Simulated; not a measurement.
# CInOSi: results and run times by method

CInOSi (SMILES [C]#[Si][O][In]) has 4 atoms, and is taken here as neutral and with spin multiplicity 2. A run at the r²SCAN-D4/def2-SVP level (72 basis functions) took 11 s, on 1 thread of an Intel Xeon 6975P-C (Granite Rapids).

Neighbour distances: In–O 2.05 Å, Si–O 1.58 Å, Si–C 1.72 Å. Single points, run with an electronic-structure code. Settings: unrestricted. Hardware for each run: 1 thread of an Intel Xeon 6975P-C (Granite Rapids).
- r²SCAN-D4 (def2-SVP, 72 functions; no search from other starts; core potential): 11 s; energy −592.61915 hartree
- HF (STO-3G, 46 functions): 24 s; energy −6079.45462 hartree

No ratio is drawn from the two times, since the runs differ in settings. ⟨S²⟩ of the unrestricted determinant reaches 1.48, against 0.75 for a pure spin state.

The r²SCAN-D4/def2-SVP run was launched with `dft run input.yaml --threads 1 --pin off --max-ram 2610MiB --events-out events.jsonl --progress --plain --runs-dir runs`.

Times are wall-clock times, each measured once on a host shared with other jobs, which makes it rough. The times of the program are those of a development build of December 2026. Unless noted, its times include a search for a lower state from other starts. Results belong to these settings; their convergence is not shown here.
